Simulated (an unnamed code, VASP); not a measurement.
# The cost of calculations on Sc3Ga

The system is a crystal of composition Sc3Ga. A run at the r²SCAN level (4 atoms, 7×7×7 k mesh) finished in 2.1 min in VASP, with 1 MPI rank on an Intel Xeon Platinum 8488C (Sapphire Rapids).

Starting cell: 4 atoms, space group Pm-3m, edges of 4.377 Å, angles of 90°, 20.97 Å³ per atom. Relaxation of cell and atoms, run with the unnamed code. Settings: plane waves to 420 eV with PAW; an 8×8×8 k mesh; no spin polarisation; LDA. Result: relaxed volume 19.27 Å³/atom, no gap.

Another cell: 4 atoms, space group Pm-3m, edges of 4.381 Å, angles of 90°, 21.03 Å³ per atom. Single point, computed with VASP 6.6.1. Settings: plane waves to 520 eV with PAW (Ga_d, Sc_sv); a 7×7×7 k mesh; no spin polarisation. r²SCAN took 2.1 min with 1 MPI rank on an Intel Xeon Platinum 8488C (Sapphire Rapids). Result: no gap, pressure 0.2 GPa.

The time of r²SCAN includes a first step with PBE, which took 31 s.

Each step of the r²SCAN run was launched with `mpirun -np 1 vasp_std > vasp.out`.

Each time is the wall time of a single run on a shared host, where other jobs can slow it. The unnamed code was a development build of December 2026. Results belong to these settings; their convergence is not shown here.
